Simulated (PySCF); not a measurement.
Timings for C4H8F2O2: B97-2 and PBE0

C4H8F2O2 (SMILES CCOCOC(F)F) has 16 atoms, and is taken here as neutral and with spin multiplicity 1. An NMR calculation at the PBE0/pcSseg-1 level (176 basis functions) took 22 s in PySCF, on 1 thread of an Arm Neoverse V1. Every run below took under a minute.

Neighbour distances: C–F 1.33 to 1.35 Å, C–O 1.36 to 1.42 Å, C–C 1.51 Å, C–H 1.10 to 1.11 Å. NMR calculations, computed with PySCF 2.14.0 (with in-house routines). Settings: pcSseg-1 (176 functions); density fitting. Each one ran with 1 thread of an Arm Neoverse V1.

Method  Mean C shielding (ppm)  Mean H shielding (ppm)  HOMO–LUMO gap (eV)  Wall time  Notes
B97-2   111.2                   28.04                   9.58                20 s
PBE0    111.4                   27.82                   9.94                22 s       continuum solvent, methanol

No ratio is drawn from the two times, since the runs differ in settings.

Times are wall-clock times, each measured once on a shared host, where other jobs can slow it. The results hold for the settings shown, and need not be converged.
